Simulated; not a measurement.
# Mg3Au at 2 levels of theory: results, times and hardware

The system is a crystal of composition Mg3Au. A relaxation of cell and atoms at the r²SCAN level (8 atoms, 8×8×4 k mesh) finished in 1.8 min, on 2 threads of an Arm Neoverse V1. Every run below took under five minutes.

Starting cell: 8 atoms, space group P6_3/mmc, edges of 4.640, 4.640 and 8.460 Å, angles of 90°, 90° and 120°, 19.72 Å³ per atom. Relaxations of cell and atoms, computed with an electronic-structure code. Settings: no spin polarisation.
- PBE (plane waves to 420 eV with PAW; 9×9×4 mesh): 50 s on 4 threads of an Arm Neoverse V1; relaxed volume 22.06 Å³/atom, no gap
- r²SCAN (plane waves to 500 eV with PAW (an earlier set); 8×8×4 mesh): 1.8 min on 2 threads of an Arm Neoverse V1; relaxed volume 21.64 Å³/atom, no gap

No ratio is drawn from the two times, since the runs differ in hardware and settings.

The r²SCAN run was launched with `dft run input.yaml --threads 2 --pin off --max-ram 5632MiB --backend cpu --events-out ev --progress --plain --runs-dir out`.

Each time is the wall time of a single run on a shared host, where other jobs can slow it. The times of the program are those of a development build of December 2026. The results hold for the settings shown, and need not be converged.
